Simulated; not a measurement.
# The cost of calculations on CH9GeN

CH9GeN has 12 atoms, and is taken here as neutral and with spin multiplicity 1. A run at the CCSD(T)/def2-TZVPP level (236 basis functions) needed 2.2 min, on 4 threads of an Arm Neoverse V2. Every run below took under five minutes.

Neighbour distances include: Ge–N 1.85 Å, Ge–C 1.95 Å, Ge–H 1.54 to 1.55 Å, N–H 1.01 Å. No bond of normal length joins CH7GeN and H2, which come within 2.64 Å. The geometry need not be a minimum. Single points, run with an electronic-structure code. Each run used 4 threads of an Arm Neoverse V2.

| Method | Basis | Energy (hartree) | Correlation energy (hartree) | HOMO–LUMO gap (eV) | Wall time | Notes |
| --- | --- | --- | --- | --- | --- | --- |
| BLYP-D4 | def2-TZVPP (236 functions) | −2175.31155 | – | – | 1.6 s |  |
| PBE-D4 | def2-TZVPP (236 functions) | −2174.84953 | – | – | 1.6 s |  |
| B97M-V | def2-TZVPP (236 functions) | −2174.90541 | – | – | 8.0 s |  |
| r²SCAN-D4 | def2-TZVPP (236 functions) | −2175.23211 | – | – | 3.4 s |  |
| HF | STO-3G (37 functions) | −2148.11565 | – | – | 0.15 s |  |
| B3LYP-D4 | def2-TZVPP (236 functions) | −2175.37242 | – | – | 2.1 s |  |
| PBE0-D4 | def2-TZVPP (236 functions) | −2174.92161 | – | 7.92 | 2.4 s |  |
| ωB97M-V | def2-TZVPP (236 functions) | −2175.11271 | – | – | 7.0 s |  |
| B2PLYP | def2-TZVPP (236 functions) | −2174.84182 | – | – | 4.2 s | 11 frozen orbitals |
| MP2 | def2-QZVPP (473 functions) | −2173.98479 | −0.99078 | – | 21 s | 11 frozen orbitals |
| RPA@PBE | def2-TZVPP (236 functions) | −2174.06691 | −1.16909 | – | 4.1 s | 11 frozen orbitals |
| CCSD(T) | def2-TZVPP (236 functions) | −2173.70848 | −0.76179 | – | 2.2 min | 11 frozen orbitals |

On like hardware and at like settings, B2PLYP/def2-TZVPP took about 2.6 times as long as PBE-D4/def2-TZVPP, RPA@PBE/def2-TZVPP about 2.6 times and CCSD(T)/def2-TZVPP about 81 times. No ratio to PBE-D4/def2-TZVPP is drawn for MP2/def2-QZVPP, since the runs differ in settings.

The CCSD(T)/def2-TZVPP run was launched with `dft run in.yaml --threads 4 --pin off --events-out ev --progress --plain --max-ram 9574MiB`.

Times are wall-clock times, each measured once on a shared host, where other jobs can slow it. The times of the program are those of a development build of December 2026. Unless noted, its times include a search for a lower state from other starts. Results belong to these settings; their convergence is not shown here.
